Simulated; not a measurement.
# Timings for GaSi2NH6F2: HF and r²SCAN

GaSi2NH6F2 (SMILES [F][GaH][SiH](F)N[SiH3]) has 12 atoms, and is taken here as neutral and with spin multiplicity 1. A run at the r²SCAN-D4/def2-SVP level (140 basis functions) needed 3.9 s, on 2 threads of an Arm Neoverse V1.

Neighbour distances include: Ga–Si 2.39 Å, Ga–F 1.78 Å, Si–F 1.62 Å, Si–N 1.73 to 1.74 Å. Single points, computed with an electronic-structure code. Hardware for each run: 2 threads of an Arm Neoverse V1.

| Method | Basis | Energy (hartree) | HOMO–LUMO gap (eV) | Wall time | Notes |
| --- | --- | --- | --- | --- | --- |
| r²SCAN-D4 | def2-SVP (140 functions) | −2761.21908 | 4.05 | 3.9 s | no search from other starts |
| HF | STO-3G (57 functions) | −2725.45059 | – | 0.99 s |  |

No cost ratio is given, since the runs differ in settings.

The r²SCAN-D4/def2-SVP run was launched with `dft run input.yaml --threads 2 --pin off --max-ram 6090MiB --events-out events.jsonl --progress --plain --runs-dir runs`.

Times are wall-clock times, each measured once on a host shared with other jobs, which makes it rough. The times of the program are those of a development build of December 2026. Unless noted, its times include a search for a lower state from other starts. The results hold for the settings shown, and need not be converged.
